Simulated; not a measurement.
# CH3BClMg at 3 levels of theory: results, times and hardware

CH3BClMg has 7 atoms, and is taken here with a charge of −1 and with spin multiplicity 1. A run at the CCSD(T)/def2-SVPD level (112 basis functions) finished in 12 s, on 2 threads of an Arm Neoverse V1. Every run below took under a minute.

Neighbour distances include: B–Cl 1.86 Å, Mg–C 2.49 Å, B–C 1.47 Å, C–H 1.11 Å. Single points, computed with an electronic-structure code. Hardware for each run: 2 threads of an Arm Neoverse V1.

| Method | Basis | Energy (hartree) | Correlation energy (hartree) | HOMO–LUMO gap (eV) | Wall time | Notes |
| --- | --- | --- | --- | --- | --- | --- |
| PBE0 | def2-TZVPD (182 functions) | −724.80566 | – | 2.98 | 4.8 s | also forces |
| MP2 | def2-TZVPPD (211 functions) | −724.17506 | −0.68004 | – | 4.5 s | 8 frozen orbitals |
| CCSD(T) | def2-SVPD (112 functions) | −723.70198 | −0.49566 | – | 12 s | 8 frozen orbitals |

No ratio to PBE0/def2-TZVPD is drawn for MP2/def2-TZVPPD or CCSD(T)/def2-SVPD, since the runs differ in settings.

The CCSD(T)/def2-SVPD run was launched with `dft run input.yaml --threads 2 --pin off --max-ram 4350MiB --events-out events.jsonl --progress --plain --runs-dir runs`.

Times are wall-clock times, each measured once on a host shared with other jobs, which makes it rough. The program was a development build of December 2026, and later builds may differ in speed. Unless noted, its times include a search for a lower state from other starts. Results belong to these settings; their convergence is not shown here.
